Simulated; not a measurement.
# Rh2CdTl: results and run times by method

The system is a crystal of composition Rh2CdTl. A relaxation of cell and atoms at the r²SCAN level (4 atoms, 12×12×12 k mesh) finished in 2.3 min, on 1 thread of an Arm Neoverse V2. Every run below took under five minutes.

Starting cell: 4 atoms, space group Fm-3m, edges of 4.613 Å, angles of 60°, 17.35 Å³ per atom. Relaxations of cell and atoms, run with an electronic-structure code. Settings: a 12×12×12 k mesh; no spin polarisation.

| Method | Basis | Relaxed volume (Å³/atom) | Gap (eV) | Wall time | Hardware |
| --- | --- | --- | --- | --- | --- |
| PBE | PAW, 420 eV | 17.33 | none | 33 s | 1 thread, Intel Xeon Platinum 8488C (Sapphire Rapids) |
| r²SCAN | PAW, 500 eV | 16.80 | none | 2.3 min | 1 thread, Arm Neoverse V2 |

No ratio is drawn from the two times, since the runs differ in hardware and settings.

The r²SCAN run was launched with `dft run input.yaml --threads 1 --pin off --max-ram 2560MiB --backend cpu --events-out ev --progress --plain --runs-dir out`.

Each time is the wall time of a single run on a shared host, where other jobs can slow it. The times of the program are those of a development build of December 2026. Results belong to these settings; their convergence is not shown here.
